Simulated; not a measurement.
GeSiH2O2Br: results and run times by method

GeSiH2O2Br (SMILES O[SiH+][O][Ge][Br]) has 7 atoms, and is taken here with a charge of +1 and with spin multiplicity 1. A run at the CCSD(T)/def2-SVP level (120 basis functions) needed 11 s, on 2 threads of an Intel Xeon 6975P-C (Granite Rapids). Every run below took under a minute.

Neighbour distances include: Ge–Br 2.36 Å, Ge–O 1.95 Å, Si–O 1.58 to 1.59 Å, Si–H 1.47 Å. Single points, computed with an electronic-structure code. Hardware for each run: 2 threads of an Intel Xeon 6975P-C (Granite Rapids).

Method   Basis                       Energy (hartree)  Correlation energy (hartree)  Wall time  Notes
MP2      def2-TZVPP (228 functions)  −5088.66137       −1.06122                      5.4 s      25 frozen orbitals
CCSD(T)  def2-SVP (120 functions)    −5087.62862       −0.91720                      11 s       25 frozen orbitals

No ratio is drawn from the two times, since the runs differ in settings.

Another geometry was used too. Neighbour distances include: Ge–Br 2.29 Å, Ge–O 2.03 Å, Si–O 1.56 Å, Si–H 1.43 Å. Single point, computed with an electronic-structure code. Settings: def2-SVP (120 functions); no search from other starts. r²SCAN-D4 took 1.3 s on 2 threads of an Intel Xeon 6975P-C (Granite Rapids). Result: energy −5091.27355 hartree, HOMO–LUMO gap 3.70 eV.

The CCSD(T)/def2-SVP run was launched with:
    dft run input.yaml --threads 2 --pin off --max-ram 4350MiB --events-out events.jsonl --progress --plain --runs-dir runs

Times are wall-clock times, each measured once on a shared host, where other jobs can slow it. The times of the program are those of a development build of December 2026. Unless noted, its times include a search for a lower state from other starts. The results hold for the settings shown, and need not be converged.
